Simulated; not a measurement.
# CuIn31As32: results and run times by method

The system is a supercell of composition CuIn31As32 with a charge of +1 per cell. A run at the HSE06 level (64 atoms, 1×1×1 shifted k mesh) finished in 3.5 min, on one NVIDIA GB200 GPU and 8 threads of an Arm Neoverse V2. Every run below took under five minutes.

Cell: 64 atoms, edges of 12.175 Å, angles of 90°, 28.20 Å³ per atom. Single point with forces, populations and analysis of states, computed with an electronic-structure code. Settings: plane waves to 420 eV with PAW; a 1×1×1 shifted k mesh; spin-polarised; symmetry off. HSE06 took 3.5 min on one NVIDIA GB200 GPU and 8 threads of an Arm Neoverse V2. Result: largest force 0.315 eV/Å.

At one k point in this cell, the results of HSE06 may be off.

Starting cell: 64 atoms, edges of 12.175 Å, angles of 90°, 28.20 Å³ per atom. Its atoms' positions may differ from those above. Relaxation of the atoms, run with an electronic-structure code. Further output: populations. Settings: plane waves to 420 eV with PAW; a 1×1×1 shifted k mesh; spin-polarised; symmetry off. PBEsol took 8.4 s on one NVIDIA GB200 GPU and 8 threads of an Arm Neoverse V2. Result: no gap, net moment 0.93 μB.

The HSE06 run was launched with `dft run in.yaml --threads 8 --pin off --max-ram 118750MiB --runs-dir r --events-out ev --progress --plain --backend cuda --devices 0, --max-vram 170GiB`.

Each time is the wall time of a single run on a host shared with other jobs, which makes it rough. Other jobs may have used the GPU too. The program was a development build of December 2026, and later builds may differ in speed. With spin, its times can include a search for a lower state. The 1×1×1 mesh is coarse, and a denser one would cost more. The results hold for the settings shown, and need not be converged.
